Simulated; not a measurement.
# GaSi2H4F: results and run times by method

GaSi2H4F (SMILES [F][Ga]([SiH])[SiH3]) has 8 atoms, and is taken here as neutral and with spin multiplicity 1. A run at the r²SCAN-D4/def2-SVP level (102 basis functions) finished in 1.0 s, on 2 threads of an Intel Xeon 6975P-C (Granite Rapids). Every run below took under ten seconds.

Neighbour distances: Ga–Si 2.44 to 2.49 Å, Ga–F 1.85 Å, Si–H 1.47 to 1.53 Å. Single points, run with an electronic-structure code. Each run used 2 threads of an Intel Xeon 6975P-C (Granite Rapids).

| Method | Basis | Energy (hartree) | HOMO–LUMO gap (eV) | Wall time | Notes |
| --- | --- | --- | --- | --- | --- |
| r²SCAN-D4 | def2-SVP (102 functions) | −2605.44532 | 1.80 | 1.0 s | no search from other starts |
| HF | STO-3G (45 functions) | −2572.37230 | – | 0.36 s |  |

No ratio is drawn from the two times, since the runs differ in settings.

The r²SCAN-D4/def2-SVP run was launched with `dft run input.yaml --threads 2 --pin off --max-ram 4350MiB --events-out events.jsonl --progress --plain --runs-dir runs`.

Each time is the wall time of a single run on a host shared with other jobs, which makes it rough. The times of the program are those of a development build of December 2026. Unless noted, its times include a search for a lower state from other starts. The results hold for the settings shown, and need not be converged.
